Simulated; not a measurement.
# Timings for Ba3Lu2H2O5: PBE, r²SCAN and more

The system is a crystal of composition Ba3Lu2H2O5. A relaxation of cell and atoms at the r²SCAN level (12 atoms, 8×8×8 k mesh) took 3.4 min, on 4 threads of an Intel Xeon Platinum 8488C (Sapphire Rapids). Every run below took under five minutes.

Starting cell: 12 atoms, space group I4/mmm, edges of 11.791 Å, angles of 158.7°, 158.7° and 30.3°, 17.99 Å³ per atom. Relaxations of cell and atoms, run with an electronic-structure code. Settings: an 8×8×8 k mesh; no spin polarisation. Hardware for each run: 4 threads of an Intel Xeon Platinum 8488C (Sapphire Rapids).

| Method | Basis | Relaxed volume (Å³/atom) | Gap (eV) | Wall time |
| --- | --- | --- | --- | --- |
| LDA | PAW, 420 eV | 16.69 | 3.32 | 2.7 min |
| PBE-D3(BJ) | PAW, 420 eV | 17.55 | 3.48 | 2.7 min |
| r²SCAN | PAW, 500 eV | 17.68 | 3.78 | 3.4 min |

No ratio to PBE-D3(BJ) is drawn for r²SCAN, since the runs differ in settings.

The r²SCAN run was launched with `dft run input.yaml --threads 4 --pin off --max-ram 10240MiB --backend cpu --events-out ev --progress --plain --runs-dir out`.

Each time is the wall time of a single run on a shared host, where other jobs can slow it. The program was a development build of December 2026, and later builds may differ in speed. Gaps are read on the k mesh, which can miss the band edges. The results hold for the settings shown, and need not be converged.
